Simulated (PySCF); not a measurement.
# C7H5N2: results and run times by method

C7H5N2 (SMILES [N-]=C=C1C=CC(=N)C=C1) has 14 atoms, and is taken here with a charge of −1 and with spin multiplicity 1. An NMR calculation at the PBE0/pcSseg-1 level (178 basis functions) finished in 28 s in PySCF, on 1 thread of an Intel Xeon at 2.7 GHz. Every run below took under five minutes.

Neighbour distances: C–N 1.17 to 1.31 Å, C–C 1.37 to 1.45 Å, N–H 1.02 Å, C–H 1.09 to 1.10 Å. NMR calculation, computed with PySCF 2.14.0 (with in-house routines). Settings: pcSseg-1 (178 functions); density fitting. PBE0 took 28 s on 1 thread of an Intel Xeon at 2.7 GHz. Result: mean C shielding 56.5 ppm, mean H shielding 25.59 ppm, HOMO–LUMO gap 4.68 eV.

The geometry is the same as above. Single point, run with PySCF 2.14.0 (with in-house routines). Settings: ma-def2-TZVP (345 functions); density fitting; continuum solvent, toluene. ωB97X-D3(BJ) took 64 s on 1 thread of an Intel Xeon at 2.7 GHz. Result: energy −379.62165 hartree, HOMO–LUMO gap 7.48 eV.

Each time is the wall time of a single run on a shared host, where other jobs can slow it. The results hold for the settings shown, and need not be converged.
